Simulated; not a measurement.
# What PBE and PBE0 cost for Li5N2

Li5N2 has 7 atoms, and is taken here as neutral and with spin multiplicity 2. A run at the PBE0-D4/def2-TZVP level (132 basis functions) needed 4.5 s, on 4 threads of an Arm Neoverse V2, building on an earlier run. Every run below took under ten seconds.

Neighbour distances: N–N 1.28 Å, Li–N 1.72 to 1.92 Å, Li–Li 2.79 to 3.08 Å. Single points, run with an electronic-structure code. Settings: def2-TZVP (132 functions); unrestricted; no search from other starts; started from an earlier run. Hardware for each run: 4 threads of an Arm Neoverse V2.

| Method | Energy (hartree) | Dipole (D) | Wall time | Notes |
| --- | --- | --- | --- | --- |
| PBE-D4 | −146.93138 | 2.23 | 2.1 s | also forces |
| B97M-V | −147.25618 | – | 7.0 s |  |
| r²SCAN-D4 | −147.07427 | – | 8.5 s |  |
| LC-ωPBE | −146.98801 | – | 6.5 s |  |
| PBE0-D4 | −146.93396 | – | 4.5 s |  |

No ratio to PBE-D4 is drawn for the higher levels, since the runs differ in settings. ⟨S²⟩ of the unrestricted determinant reaches 1.00, against 0.75 for a pure spin state.

The PBE0-D4 run was launched with `dft run in.yaml --threads 4 --pin off --events-out ev --progress --plain --max-ram 3916MiB`.

Each time is the wall time of a single run on a shared host, where other jobs can slow it. The program was a development build of December 2026, and later builds may differ in speed. Results belong to these settings; their convergence is not shown here.
